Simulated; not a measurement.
# What HF and r²SCAN cost for GaAlSnH2F2

GaAlSnH2F2 has 7 atoms, and is taken here as neutral and with spin multiplicity 1. A run at the r²SCAN-D4/def2-SVP level (114 basis functions) took 1.7 s, on 2 threads of an Intel Xeon 6975P-C (Granite Rapids). Every run below took under ten seconds.

Neighbour distances include: Al–Sn 2.69 Å, Ga–F 2.18 Å, Al–F 1.82 to 1.83 Å, Sn–H 1.80 Å. Single points, computed with an electronic-structure code. Each one ran with 2 threads of an Intel Xeon 6975P-C (Granite Rapids).

| Method | Basis | Energy (hartree) | HOMO–LUMO gap (eV) | Wall time | Notes |
| --- | --- | --- | --- | --- | --- |
| r²SCAN-D4 | def2-SVP (114 functions) | −2582.08462 | 1.28 | 1.7 s | no search from other starts; core potential |
| HF | STO-3G (66 functions) | −8300.42984 | – | 5.4 s |  |

No ratio is drawn from the two times, since the runs differ in settings.

The r²SCAN-D4/def2-SVP run was launched with `dft run input.yaml --threads 2 --pin off --max-ram 4350MiB --events-out events.jsonl --progress --plain --runs-dir runs`.

Each time is the wall time of a single run on a host shared with other jobs, which makes it rough. The program was a development build of December 2026, and later builds may differ in speed. Unless noted, its times include a search for a lower state from other starts. Results belong to these settings; their convergence is not shown here.
